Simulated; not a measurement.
# Timings for In9P9H24: PBE and PBE0

In9P9H24 has 42 atoms, and is taken here as neutral and with spin multiplicity 3, which need not be its ground state. A run at the PBE0-D4/def2-SVP level (516 basis functions) finished in 27 s, on one NVIDIA H100 GPU and 2 threads of an AMD EPYC 7R13 (Zen 3). Every run below took under a minute.

Neighbour distances: In–P 2.53 to 2.64 Å, In–H 1.73 to 1.75 Å, P–H 1.43 to 1.44 Å. Single points, computed with an electronic-structure code. Settings: def2-SVP (516 functions); unrestricted; no search from other starts; density fitting; core potential. Each run used one NVIDIA H100 GPU and 2 threads of an AMD EPYC 7R13 (Zen 3).

| Method | Energy (hartree) | Wall time | Notes |
| --- | --- | --- | --- |
| PBE-D4 | −4795.62407 | 25 s | started from an earlier run |
| PBE0-D4 | −4795.91125 | 27 s |  |

No ratio is drawn from the two times, since the runs differ in settings.

The PBE0-D4 run was launched with `dft run in.yaml --threads 2 --pin off --events-out ev --progress --plain --max-ram 32768MiB --backend cuda --devices 0, --max-vram 18GiB`.

Each time is the wall time of a single run on a shared host, where other jobs can slow it. Other jobs may have used the GPU too. The times of the program are those of a development build of December 2026. The results hold for the settings shown, and need not be converged.
